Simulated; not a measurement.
Timings for LiPbCl2: PBE and r²SCAN

The system is a crystal of composition LiPbCl2. A run at the r²SCAN level (4 atoms, 12×12×6 k mesh) needed 3.5 min, on 1 thread of an Intel Xeon at 2.5 GHz (Skylake/Cascade Lake). Every run below took under five minutes.

Cell: 4 atoms, space group P-6m2, edges of 3.591, 3.591 and 8.112 Å, angles of 90°, 90° and 120°, 22.65 Å³ per atom. Single points with forces, stress, bands on a path, DOS, Bader charges, populations and fields on a grid, run with an electronic-structure code. Settings: a 12×12×6 k mesh; no spin polarisation. Each run used 1 thread of an Intel Xeon at 2.5 GHz (Skylake/Cascade Lake).

Method  Basis        Gap (eV)  Pressure (GPa)  Largest force (eV/Å)  Wall time
PBE     PAW, 420 eV  none      0.0             0.004                 2.0 min
r²SCAN  PAW, 500 eV  none      −0.9            0.059                 3.5 min

No cost ratio is given, since the runs differ in settings.

The r²SCAN run was launched with:
    dft run input.yaml --threads 1 --pin off --max-ram 2560MiB --backend cpu --events-out ev --progress --plain --runs-dir out

Times are wall-clock times, each measured once on a host shared with other jobs, which makes it rough. The times of the program are those of a development build of December 2026. Results belong to these settings; their convergence is not shown here.
